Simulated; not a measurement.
# BH4SeBr: results and run times by method

BH4SeBr has 7 atoms, and is taken here as neutral and with spin multiplicity 1. A run at the CCSD(T)/def2-TZVPP level (183 basis functions) needed 52 s, on 4 threads of an Arm Neoverse V2.

Neighbour distances include: B–Br 2.31 Å, B–Se 2.05 Å, Br–H 1.60 Å, Se–H 1.47 Å. The geometry comes from a search for a transition state. Single points, run with an electronic-structure code. Each run used 4 threads of an Arm Neoverse V2.

| Method | Basis | Energy (hartree) | Correlation energy (hartree) | HOMO–LUMO gap (eV) | Wall time | Notes |
| --- | --- | --- | --- | --- | --- | --- |
| BLYP-D4 | def2-TZVPP (183 functions) | −5003.00997 | – | – | 1.4 s |  |
| PBE-D4 | def2-TZVPP (183 functions) | −5002.17232 | – | – | 1.2 s |  |
| B97M-V | def2-TZVPP (183 functions) | −5002.06522 | – | – | 6.0 s |  |
| r²SCAN-D4 | def2-TZVPP (183 functions) | −5002.91732 | – | – | 2.8 s |  |
| HF | STO-3G (45 functions) | −4944.87434 | – | – | 0.15 s |  |
| B3LYP-D4 | def2-TZVPP (183 functions) | −5003.04017 | – | – | 1.7 s |  |
| PBE0-D4 | def2-TZVPP (183 functions) | −5002.34374 | – | 6.47 | 1.7 s |  |
| ωB97M-V | def2-TZVPP (183 functions) | −5002.64808 | – | – | 6.0 s |  |
| B2PLYP | def2-TZVPP (183 functions) | −5002.16177 | – | – | 3.2 s | 19 frozen orbitals |
| MP2 | def2-QZVPP (355 functions) | −5000.67638 | −1.33485 | – | 11 s | 19 frozen orbitals |
| RPA@PBE | def2-TZVPP (183 functions) | −5000.30483 | −1.10839 | – | 2.4 s | 19 frozen orbitals |
| CCSD(T) | def2-TZVPP (183 functions) | −5000.00037 | −0.75671 | – | 52 s | 19 frozen orbitals |

At the same numerical settings on the same kind of machine, B2PLYP/def2-TZVPP took about 2.5 times as long as PBE-D4/def2-TZVPP, RPA@PBE/def2-TZVPP about 1.9 times and CCSD(T)/def2-TZVPP about 42 times. No ratio to PBE-D4/def2-TZVPP is drawn for MP2/def2-QZVPP, since the runs differ in settings.

The CCSD(T)/def2-TZVPP run was launched with `dft run in.yaml --threads 4 --pin off --events-out ev --progress --plain --max-ram 9574MiB`.

Times are wall-clock times, each measured once on a host shared with other jobs, which makes it rough. The program was a development build of December 2026, and later builds may differ in speed. Unless noted, its times include a search for a lower state from other starts. The results hold for the settings shown, and need not be converged.
